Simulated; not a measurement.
# The cost of calculations on C9H23NO3Ti

C9H23NO3Ti has 37 atoms, and is taken here as neutral and with spin multiplicity 1. A run at the CCSD(T)/def2-SVP level (328 basis functions) finished in 42 s, on one NVIDIA H100 GPU and 2 threads of an AMD EPYC 7R13 (Zen 3), building on an earlier run. Every run below took under a minute.

Neighbour distances include: Ti–O 1.80 Å, Ti–N 1.89 Å, C–O 1.41 Å, C–C 1.52 Å. Single points, run with an electronic-structure code. Settings: no search from other starts. Hardware for each run: one NVIDIA H100 GPU and 2 threads of an AMD EPYC 7R13 (Zen 3).

| Method | Basis | Energy (hartree) | Correlation energy (hartree) | HOMO–LUMO gap (eV) | Dipole (D) | Wall time | Notes |
| --- | --- | --- | --- | --- | --- | --- | --- |
| PBE-D4 | def2-SVP (328 functions) | −1485.35481 | – | 3.80 | – | 3.3 s | started from an earlier run |
| r²SCAN-D4 | def2-TZVP (586 functions) | −1486.79043 | – | 4.26 | 1.37 | 8.5 s | density fitting; started from an earlier run; also forces |
| HF | 6-31G (190 functions) | −1481.53179 | – | 13.06 | – | 2.4 s |  |
| B3LYP-D4 | 6-31G (190 functions) | −1486.78244 | – | 5.64 | – | 4.4 s |  |
| PBE0-D4 | def2-SVP (328 functions) | −1485.42401 | – | 6.14 | – | 5.5 s | started from an earlier run |
| MP2 | def2-TZVP (586 functions) | −1484.92558 | −2.85232 | – | – | 7.5 s | 18 frozen orbitals; started from an earlier run |
| RPA@PBE | def2-TZVP (586 functions) | −1486.44322 | −4.58283 | – | – | 13 s | 18 frozen orbitals; started from an earlier run |
| CCSD(T) | def2-SVP (328 functions) | −1483.81807 | −2.57289 | – | – | 42 s | 18 frozen orbitals; started from an earlier run |

No ratio to PBE-D4/def2-SVP is drawn for the higher levels, because of different settings or a start from an earlier run.

The CCSD(T)/def2-SVP run was launched with `dft run in.yaml --threads 2 --pin off --events-out ev --progress --plain --max-ram 22528MiB --backend cuda --devices 0, --max-vram 18GiB`.

Times are wall-clock times, each measured once on a host shared with other jobs, which makes it rough. Other jobs may have used the GPU too. The times of the program are those of a development build of December 2026. Results belong to these settings; their convergence is not shown here.
